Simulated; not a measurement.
# Timings for C6H10F: HF and r²SCAN

C6H10F (SMILES C[C+](CF)C1CC1) has 17 atoms, and is taken here with a charge of +1 and with spin multiplicity 1. A run at the r²SCAN-D4/def2-SVP level (148 basis functions) took 4.2 s, on 2 threads of an Intel Xeon at 2.7 GHz.

Neighbour distances: C–F 1.36 Å, C–C 1.40 to 1.57 Å, C–H 1.08 to 1.10 Å. Single points, run with an electronic-structure code. Each run used 2 threads of an Intel Xeon at 2.7 GHz.

| Method | Basis | Energy (hartree) | HOMO–LUMO gap (eV) | Wall time | Notes |
| --- | --- | --- | --- | --- | --- |
| r²SCAN-D4 | def2-SVP (148 functions) | −333.74210 | 4.32 | 4.2 s | no search from other starts |
| HF | STO-3G (45 functions) | −328.03237 | – | 0.65 s |  |

No ratio is drawn from the two times, since the runs differ in settings.

The r²SCAN-D4/def2-SVP run was launched with `dft run input.yaml --threads 2 --pin off --max-ram 5220MiB --events-out events.jsonl --progress --plain --runs-dir runs`.

Each time is the wall time of a single run on a host shared with other jobs, which makes it rough. The program was a development build of December 2026, and later builds may differ in speed. Unless noted, its times include a search for a lower state from other starts. Results belong to these settings; their convergence is not shown here.
